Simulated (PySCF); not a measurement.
# CH10GeOSi2: results and run times by method

CH10GeOSi2 (SMILES CO[SiH]([SiH3])[GeH3]) has 15 atoms, and is taken here as neutral and with spin multiplicity 1. An NMR calculation at the PBE0/pcSseg-1 level (173 basis functions) took 28 s in PySCF, on 1 thread of an Intel Xeon Platinum 8259CL (Cascade Lake).

Neighbour distances include: Ge–Si 2.36 Å, Si–Si 2.30 Å, Si–O 1.63 Å, C–O 1.39 Å. NMR calculations, computed with PySCF 2.14.0 (with in-house routines). Settings: density fitting.

| Method | Basis | Mean C shielding (ppm) | Mean H shielding (ppm) | HOMO–LUMO gap (eV) | Wall time | Hardware | Notes |
| --- | --- | --- | --- | --- | --- | --- | --- |
| BLYP | 6-31G (91 functions) | 138.1 | 29.51 | 5.00 | 17 s | 1 thread, Arm Neoverse V2 | also field gradients |
| PBE0 | pcSseg-1 (173 functions) | 130.1 | 28.02 | 7.10 | 28 s | 1 thread, Intel Xeon Platinum 8259CL (Cascade Lake) |  |

No ratio is drawn from the two times, since the runs differ in hardware and settings.

Each time is the wall time of a single run on a shared host, where other jobs can slow it. The results hold for the settings shown, and need not be converged.
